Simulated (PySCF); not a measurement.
# Timings for C9H11B: ωB97X-D and PBE0

C9H11B (SMILES C=CCB1C=CC=CC=C1) has 21 atoms, and is taken here as neutral and with spin multiplicity 1. An NMR calculation at the PBE0/pcSseg-1 level (225 basis functions) took 83 s in PySCF, on 1 thread of an Arm Neoverse N1. Every run below took under five minutes.

Neighbour distances: C–C 1.34 to 1.49 Å, B–C 1.53 to 1.60 Å, C–H 1.09 to 1.11 Å. NMR calculations, run with PySCF 2.14.0 (with in-house routines). Settings: pcSseg-1 (225 functions); density fitting. Each one ran with 1 thread of an Arm Neoverse N1.

| Method | Mean C shielding (ppm) | Mean H shielding (ppm) | HOMO–LUMO gap (eV) | Wall time | Notes |
| --- | --- | --- | --- | --- | --- |
| PBE0 | 48.3 | 24.90 | 4.93 | 83 s | continuum solvent, cyclohexane |
| ωB97X-D | 48.5 | 25.13 | 8.37 | 1.8 min |  |

No ratio is drawn from the two times, since the runs differ in settings.

Each time is the wall time of a single run on a host shared with other jobs, which makes it rough. The results hold for the settings shown, and need not be converged.
